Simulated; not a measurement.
# The cost of calculations on C2H3AgOSe

C2H3AgOSe has 8 atoms, and is taken here as neutral and with spin multiplicity 3, which need not be its ground state. A run at the CCSD(T)/def2-SVP level (120 basis functions) needed 2.0 min, on 4 threads of an Arm Neoverse V1, building on an earlier run. Every run below took under five minutes.

Neighbour distances include: Ag–Se 2.58 Å, Ag–C 2.12 Å, C–Se 1.95 Å, C–O 1.17 Å. Single points, computed with an electronic-structure code. Settings: unrestricted; no search from other starts; core potential; started from an earlier run. Each one ran with 4 threads of an Arm Neoverse V1.

| Method | Basis | Energy (hartree) | Correlation energy (hartree) | Wall time | Notes |
| --- | --- | --- | --- | --- | --- |
| PBE-D4 | def2-TZVP (199 functions) | −2701.28204 | – | 4.6 s |  |
| B97M-V | def2-TZVP (199 functions) | −2701.32456 | – | 21 s |  |
| r²SCAN-D4 | def2-TZVP (199 functions) | −2701.75625 | – | 11 s |  |
| HF | def2-TZVP (199 functions) | −2698.31381 | – | 11 s |  |
| B3LYP-D4 | def2-TZVP (199 functions) | −2701.89674 | – | 7.0 s |  |
| PBE0-D4 | def2-TZVP (199 functions) | −2701.32978 | – | 7.5 s |  |
| r²SCAN0-D4 | def2-TZVP (199 functions) | −2701.67677 | – | 13 s |  |
| MP2 | def2-TZVP (199 functions) | −2699.59744 | −1.28361 | 7.0 s | 12 frozen orbitals |
| RPA@PBE | def2-TZVP (199 functions) | −2700.12122 | −1.90231 | 9.0 s | 12 frozen orbitals |
| CCSD(T) | def2-SVP (120 functions) | −2698.85945 | −1.05931 | 2.0 min | 12 frozen orbitals |

No ratio to PBE-D4/def2-TZVP is drawn for the higher levels, because of different settings or a start from an earlier run.

The CCSD(T)/def2-SVP run was launched with `dft run in.yaml --threads 4 --pin off --events-out ev --progress --plain --max-ram 3916MiB`.

Each time is the wall time of a single run on a host shared with other jobs, which makes it rough. The times of the program are those of a development build of December 2026. Results belong to these settings; their convergence is not shown here.
